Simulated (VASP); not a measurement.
# Al5HO8: results and run times by method

The system is a periodic cell of composition Al5HO8. A run at the r²SCAN level (28 atoms, 4×4×3 k mesh) took 10 min in VASP, with 1 MPI rank on an Intel Xeon 6975P-C (Granite Rapids).

Cell: 28 atoms, space group P6_3mc, edges of 5.615, 5.615 and 8.824 Å, angles of 90°, 90° and 120°, 8.61 Å³ per atom. Single points with forces and stress, computed with VASP 6.6.1. Settings: plane waves to 520 eV with PAW (Al, H, O); no spin polarisation. Each one ran with 1 MPI rank on an Intel Xeon 6975P-C (Granite Rapids).

| Method | k mesh | Gap (eV) | Pressure (GPa) | Largest force (eV/Å) | Wall time | Notes |
| --- | --- | --- | --- | --- | --- | --- |
| PBE | 4×4×2 | 4.87 | 1.9 | 0.058 | 2.0 min |  |
| r²SCAN | 4×4×3 | 5.71 | −5.4 | 0.336 | 10 min | also field gradients |

No ratio is drawn from the two times, since the runs differ in settings. The time of r²SCAN includes a first step with PBE, which took 3.1 min.

Each step of the r²SCAN run was launched with `mpirun -np 1 vasp_std > vasp.out`.

Each time is the wall time of a single run on a host shared with other jobs, which makes it rough. Gaps are read on the k mesh, which can miss the band edges. Results belong to these settings; their convergence is not shown here.
